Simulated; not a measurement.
Sn2SiH2Cl: results and run times by method

Sn2SiH2Cl has 6 atoms, and is taken here with a charge of −1 and with spin multiplicity 1. A run at the r²SCAN-D4/def2-SVPD level (131 basis functions) took 2.0 s, on 2 threads of an Intel Xeon 6975P-C (Granite Rapids). Every run below took under ten seconds.

Neighbour distances: Sn–Cl 2.51 Å, Sn–Si 2.48 to 2.57 Å, Sn–H 1.83 Å. No bond of normal length joins Sn2SiHCl and H, which come within 2.14 Å. Single points, run with an electronic-structure code. Each one ran with 2 threads of an Intel Xeon 6975P-C (Granite Rapids).

Method     Basis                      Energy (hartree)  HOMO–LUMO gap (eV)  Wall time  Notes
r²SCAN-D4  def2-SVPD (131 functions)  −1179.42411       0.86                2.0 s      no search from other starts; core potential
HF         STO-3G (74 functions)      −12667.74658      –                   2.2 s

No cost ratio is given, since the runs differ in settings.

The r²SCAN-D4/def2-SVPD run was launched with:
    dft run input.yaml --threads 2 --pin off --max-ram 4350MiB --events-out events.jsonl --progress --plain --runs-dir runs

Each time is the wall time of a single run on a host shared with other jobs, which makes it rough. The program was a development build of December 2026, and later builds may differ in speed. Unless noted, its times include a search for a lower state from other starts. Results belong to these settings; their convergence is not shown here.
